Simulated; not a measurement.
# CH4SSi: results and run times by method

CH4SSi (SMILES C1[SiH2]S1) has 7 atoms, and is taken here as neutral and with spin multiplicity 3, which need not be its ground state. A run at the r²SCAN-D4/def2-SVP level (70 basis functions) needed 4.5 s, on 1 thread of an Arm Neoverse V2. Every run below took under ten seconds.

Neighbour distances include: Si–S 2.13 Å, C–S 1.86 Å, Si–C 1.87 Å, Si–H 1.45 Å. Single point, run with an electronic-structure code. Settings: def2-SVP (70 functions); unrestricted; no search from other starts. r²SCAN-D4 took 4.5 s on 1 thread of an Arm Neoverse V2. Result: energy −727.68669 hartree.

Another geometry was used too. Neighbour distances include: Si–S 2.09 Å, C–S 1.86 Å, Si–C 1.84 Å, Si–H 1.48 Å. Single point with forces, computed with an electronic-structure code. Settings: 6-31++G** (86 functions); unrestricted; no search from other starts. HF took 2.8 s on 2 threads of an AMD EPYC 7R43 (Zen 3). Result: energy −726.43658 hartree, dipole 1.76 D.

The r²SCAN-D4/def2-SVP run was launched with `dft run input.yaml --threads 1 --pin off --max-ram 2610MiB --events-out events.jsonl --progress --plain --runs-dir runs`.

Times are wall-clock times, each measured once on a host shared with other jobs, which makes it rough. The times of the program are those of a development build of December 2026. The results hold for the settings shown, and need not be converged.
